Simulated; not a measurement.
# Timings for CH4BeSeSi: HF and r²SCAN

CH4BeSeSi has 8 atoms, and is taken here as neutral and with spin multiplicity 1. A run at the r²SCAN-D4/def2-SVP level (93 basis functions) needed 1.9 s, on 2 threads of an Arm Neoverse V1. Every run below took under ten seconds.

Neighbour distances include: Si–Se 2.41 Å, Be–Se 2.34 Å, Si–C 1.87 Å, Be–Si 2.56 Å. Single points, run with an electronic-structure code. Hardware for each run: 2 threads of an Arm Neoverse V1.

| Method | Basis | Energy (hartree) | Wall time | Notes |
| --- | --- | --- | --- | --- |
| r²SCAN-D4 | def2-SVP (93 functions) | −2745.78308 | 1.9 s | no search from other starts |
| HF | STO-3G (41 functions) | −2713.33881 | 0.20 s |  |

No cost ratio is given, since the runs differ in settings.

The r²SCAN-D4/def2-SVP run was launched with `dft run input.yaml --threads 2 --pin off --max-ram 4350MiB --events-out events.jsonl --progress --plain --runs-dir runs`.

Times are wall-clock times, each measured once on a shared host, where other jobs can slow it. The program was a development build of December 2026, and later builds may differ in speed. Unless noted, its times include a search for a lower state from other starts. Results belong to these settings; their convergence is not shown here.
